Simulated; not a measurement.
# Timings for B26SnN27: PBE and r²SCAN

The system is a supercell of composition B26SnN27 with a charge of +1 per cell. A run at the r²SCAN level (54 atoms, 3×3×3 k mesh) took 32 s, on 1 thread of an AMD EPYC 9R45 (Zen 5).

Starting cell: 54 atoms, edges of 7.669 Å, angles of 60°, 5.91 Å³ per atom. Relaxation of the atoms, run with an electronic-structure code. Further output: populations and field gradients. Settings: plane waves to 420 eV with PAW; a 3×3×3 k mesh; no spin polarisation. PBE took 47 s on 1 thread of an AMD EPYC 9R45 (Zen 5). Result: gap 4.38 eV.

Cell: 54 atoms, edges of 7.669 Å, angles of 60°, 5.91 Å³ per atom. Its atoms' positions may differ from those above. Single point with forces, stress, populations, fields on a grid and field gradients, run with an electronic-structure code. Settings: plane waves to 500 eV with PAW; a 3×3×3 k mesh; no spin polarisation. r²SCAN took 32 s on 1 thread of an AMD EPYC 9R45 (Zen 5). Result: gap 4.90 eV, largest force 0.389 eV/Å.

The r²SCAN run was launched with `dft run input.yaml --threads 1 --pin off --max-ram 3072MiB --backend cpu --events-out ev --progress --plain --runs-dir out`.

Times are wall-clock times, each measured once on a host shared with other jobs, which makes it rough. The program was a development build of December 2026, and later builds may differ in speed. Gaps lie between the cell's highest filled and lowest empty level on the k mesh. Results belong to these settings; their convergence is not shown here.
